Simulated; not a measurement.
# Timings for GeCl2: PBE, CCSD(T) and more

GeCl2 has 3 atoms, and is taken here with a charge of −1 and with spin multiplicity 4, which need not be its ground state. A run at the CCSD(T)/def2-TZVPPD level (156 basis functions) needed 22 s, on 4 threads of an Arm Neoverse V1, building on an earlier run. Every run below took under a minute.

Neighbour distances: Ge–Cl 2.38 Å. Single points, run with an electronic-structure code. Settings: unrestricted; no search from other starts. Each one ran with 4 threads of an Arm Neoverse V1.

| Method | Basis | Energy (hartree) | Correlation energy (hartree) | Wall time | Notes |
| --- | --- | --- | --- | --- | --- |
| PBE-D4 | def2-TZVPD (146 functions) | −2996.79094 | – | 1.6 s | started from an earlier run |
| revPBE-D4 | def2-TZVPD (146 functions) | −2997.15664 | – | 1.6 s | started from an earlier run |
| B97M-V | def2-TZVPD (146 functions) | −2996.83616 | – | 4.8 s | started from an earlier run |
| r²SCAN-D4 | def2-TZVPD (146 functions) | −2997.41042 | – | 3.7 s | started from an earlier run |
| HF | STO-3G (36 functions) | −2960.83595 | – | 0.10 s |  |
| B3LYP-D4 | def2-TZVPD (146 functions) | −2997.55312 | – | 2.8 s | started from an earlier run |
| HSE06-D4 | def2-TZVPD (146 functions) | −2996.89943 | – | 2.5 s | started from an earlier run |
| PBE0-D4 | def2-TZVPD (146 functions) | −2996.91344 | – | 2.5 s | started from an earlier run |
| MP2 | def2-TZVPD (146 functions) | −2995.02784 | −0.58001 | 1.4 s | 19 frozen orbitals; started from an earlier run |
| RPA@PBE | def2-TZVPD (146 functions) | −2995.34339 | −0.95302 | 2.4 s | 19 frozen orbitals; started from an earlier run |
| CCSD(T) | def2-TZVPPD (156 functions) | −2995.09439 | −0.64653 | 22 s | 19 frozen orbitals; started from an earlier run |

No ratio to PBE-D4/def2-TZVPD is drawn for the higher levels, because of different settings or a start from an earlier run. The highest filled level lies above zero in at least one run, where the extra charge is then held only by the finite basis.

The CCSD(T)/def2-TZVPPD run was launched with `dft run in.yaml --threads 4 --pin off --events-out ev --progress --plain --max-ram 3916MiB`.

Each time is the wall time of a single run on a shared host, where other jobs can slow it. The times of the program are those of a development build of December 2026. The results hold for the settings shown, and need not be converged.
